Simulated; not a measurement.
# Mg4N2 at 3 levels of theory: results, times and hardware

Mg4N2 has 6 atoms, and is taken here as neutral and with spin multiplicity 3, which need not be its ground state. A run at the PBE0-D4/def2-TZVP level (190 basis functions) took 18 s, on 4 threads of an Arm Neoverse V2.

Neighbour distances: Mg–Mg 2.90 to 3.08 Å, Mg–N 2.18 to 2.33 Å, N–N 1.23 Å. Single points, run with an electronic-structure code. Settings: def2-TZVP (190 functions); unrestricted; no search from other starts. Hardware for each run: 4 threads of an Arm Neoverse V2.

| Method | Energy (hartree) | Wall time | Notes |
| --- | --- | --- | --- |
| PBE-D4 | −909.19918 | 12 s | started from an earlier run |
| LC-ωPBE | −909.37120 | 6.0 s | started from an earlier run |
| PBE0-D4 | −909.24052 | 18 s |  |

No ratio to PBE-D4 is drawn for LC-ωPBE or PBE0-D4, because of different settings or a start from an earlier run. ⟨S²⟩ of the unrestricted determinant reaches 3.12, against 2.00 for a pure spin state.

The PBE0-D4 run was launched with `dft run in.yaml --threads 4 --pin off --events-out ev --progress --plain --max-ram 4787MiB`.

Times are wall-clock times, each measured once on a host shared with other jobs, which makes it rough. The program was a development build of December 2026, and later builds may differ in speed. Results belong to these settings; their convergence is not shown here.
